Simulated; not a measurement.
# K3VSO3: results and run times by method

The system is a crystal of composition K3VSO3. A run at the HSE06 level (16 atoms, 2×4×2 k mesh) took 59 s, on one NVIDIA H100 GPU and 2 threads of an AMD EPYC 7R13 (Zen 3). Every run below took under five minutes.

Cell: 16 atoms, space group P2_1/m, edges of 6.595, 5.872 and 8.769 Å, angles of 90°, 103.1° and 90°, 20.67 Å³ per atom. Single points with forces, stress and bands on a path, run with an electronic-structure code. Settings: no spin polarisation. Each run used one NVIDIA H100 GPU and 2 threads of an AMD EPYC 7R13 (Zen 3).
- PBE (plane waves to 420 eV with PAW; 4×4×4 mesh; also fields on a grid): 8.3 s; gap 3.11 eV, pressure 1.9 GPa, largest force 0.409 eV/Å
- r²SCAN (plane waves to 500 eV with PAW; 4×4×4 mesh): 8.4 s; gap 3.41 eV, pressure 0.0 GPa, largest force 0.001 eV/Å
- HSE06 (plane waves to 420 eV with PAW; 2×4×2 mesh; also fields on a grid): 59 s; gap 4.34 eV, pressure −0.4 GPa, largest force 0.631 eV/Å
- PBE0 (plane waves to 420 eV with PAW; 2×4×2 mesh): 54 s; gap 5.10 eV, pressure −0.5 GPa, largest force 0.637 eV/Å

No ratio to PBE is drawn for r²SCAN, HSE06 or PBE0, since the runs differ in settings.

Starting cell: 16 atoms, space group P2_1/m, edges of 6.811, 5.967 and 8.833 Å, angles of 90°, 103.7° and 90°, 21.80 Å³ per atom. Relaxation of cell and atoms, run with an electronic-structure code. Settings: plane waves to 500 eV with PAW; a 4×4×4 k mesh; no spin polarisation. r²SCAN took 32 s on one NVIDIA H100 GPU and 2 threads of an AMD EPYC 7R13 (Zen 3). Result: relaxed volume 20.67 Å³/atom, gap 3.41 eV.

Each time is the wall time of a single run on a shared host, where other jobs can slow it. Other jobs may have used the GPU too. The times of the program are those of a development build of December 2026. Gaps are read on the k mesh, which can miss the band edges. The results hold for the settings shown, and need not be converged.
